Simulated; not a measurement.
# How long does PBE0 take for GeSiH5Br?

GeSiH5Br (SMILES [GeH3][SiH2]Br) has 8 atoms, and is taken here as neutral and with spin multiplicity 3, which need not be its ground state. A run at the PBE0/def2-TZVPD level (199 basis functions) finished in 18 s, on 2 threads of an Intel Xeon Platinum 8488C (Sapphire Rapids). Every run below took under a minute.

Neighbour distances: Si–Br 2.24 Å, Ge–Si 2.38 Å, Ge–H 1.54 Å, Si–H 1.49 Å. Single point, computed with an electronic-structure code. Settings: def2-TZVPD (199 functions); unrestricted. PBE0 took 18 s on 2 threads of an Intel Xeon Platinum 8488C (Sapphire Rapids). Result: energy −4942.82562 hartree.

Another geometry was used too. Neighbour distances: Si–Br 2.22 Å, Ge–Si 2.33 Å, Ge–H 1.50 Å, Si–H 1.46 Å. Single point, run with an electronic-structure code. Settings: def2-SVP (107 functions); unrestricted; no search from other starts. r²SCAN-D4 took 2.0 s on 2 threads of an Intel Xeon Platinum 8488C (Sapphire Rapids). Result: energy −4942.78054 hartree.

The PBE0/def2-TZVPD run was launched with `dft run input.yaml --threads 2 --pin off --max-ram 4350MiB --events-out events.jsonl --progress --plain --runs-dir runs`.

Times are wall-clock times, each measured once on a shared host, where other jobs can slow it. The program was a development build of December 2026, and later builds may differ in speed. Unless noted, its times include a search for a lower state from other starts. Results belong to these settings; their convergence is not shown here.
